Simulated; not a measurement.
# The cost of calculations on C2H6AlNO3

C2H6AlNO3 (SMILES CC(O)=[N+]=[Al-]([OH])[OH]) has 13 atoms, and is taken here as neutral and with spin multiplicity 1. A run at the CCSD(T)/def2-SVP level (132 basis functions) needed 35 s, on 2 threads of an Arm Neoverse V2.

Neighbour distances include: Al–O 1.70 Å, Al–N 1.78 Å, C–O 1.34 Å, C–N 1.27 Å. Single points, run with an electronic-structure code. Each one ran with 2 threads of an Arm Neoverse V2.

| Method | Basis | Energy (hartree) | Correlation energy (hartree) | Wall time | Notes |
| --- | --- | --- | --- | --- | --- |
| MP2 | def2-TZVPP (312 functions) | −601.83761 | −1.32163 | 11 s | 11 frozen orbitals |
| CCSD(T) | def2-SVP (132 functions) | −601.10201 | −1.11480 | 35 s | 11 frozen orbitals |

No cost ratio is given, since the runs differ in settings.

Another geometry was used too. Neighbour distances include: Al–O 1.65 to 1.66 Å, Al–N 1.80 Å, C–O 1.35 Å, C–N 1.26 Å. Single point, run with an electronic-structure code. Settings: def2-SVP (132 functions); no search from other starts. r²SCAN-D4 took 2.8 s on 2 threads of an Arm Neoverse V2. Result: energy −602.25919 hartree, HOMO–LUMO gap 4.91 eV.

The CCSD(T)/def2-SVP run was launched with `dft run input.yaml --threads 2 --pin off --max-ram 6090MiB --events-out events.jsonl --progress --plain --runs-dir runs`.

Each time is the wall time of a single run on a host shared with other jobs, which makes it rough. The program was a development build of December 2026, and later builds may differ in speed. Unless noted, its times include a search for a lower state from other starts. Results belong to these settings; their convergence is not shown here.
